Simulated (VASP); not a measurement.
# The cost of calculations on NdMn2Si2

The system is a crystal of composition NdMn2Si2. A run at the r²SCAN level (5 atoms, 6×6×6 k mesh) took 63 min in VASP, with 1 MPI rank on an Intel Xeon.

Cell: 5 atoms, space group I4/mmm, edges of 6.030 Å, angles of 141.7°, 141.7° and 55.3°, 16.75 Å³ per atom. Single points with forces and stress, computed with VASP 6.6.1. Settings: a 6×6×6 k mesh.
- PBE+U (plane waves to 600 eV with PAW (Mn_pv, Nd, Si); U = 6 eV on Nd; no spin polarisation; also fields on a grid): 27 min with 1 MPI rank on an Intel Xeon Platinum 8375C (Ice Lake); no gap, pressure −7.2 GPa, largest force 1.083 eV/Å
- PBEsol+U (plane waves to 600 eV with PAW (Mn_pv, Nd, Si); U = 6 eV on Nd; spin-polarised; also populations): 19 min with 1 MPI rank on an Intel Xeon 6975P-C (Granite Rapids); no gap, pressure −6.7 GPa, largest force 0.606 eV/Å, net moment 0.62 μB
- r²SCAN (plane waves to 800 eV with PAW (Mn_pv, Nd, Si); spin-polarised; also populations): 63 min with 1 MPI rank on an Intel Xeon; no gap, pressure −0.7 GPa, largest force 0.101 eV/Å, net moment 7.81 μB

No ratio to PBE+U is drawn for r²SCAN, since the runs differ in hardware and settings. The time of r²SCAN includes a first step with PBE, which took 26 min.

Each step of the r²SCAN run was launched with `mpirun -np 1 vasp_std > vasp.out`.

Each time is the wall time of a single run on a shared host, where other jobs can slow it. Some runs may not have reached the lowest state. The results hold for the settings shown, and need not be converged.
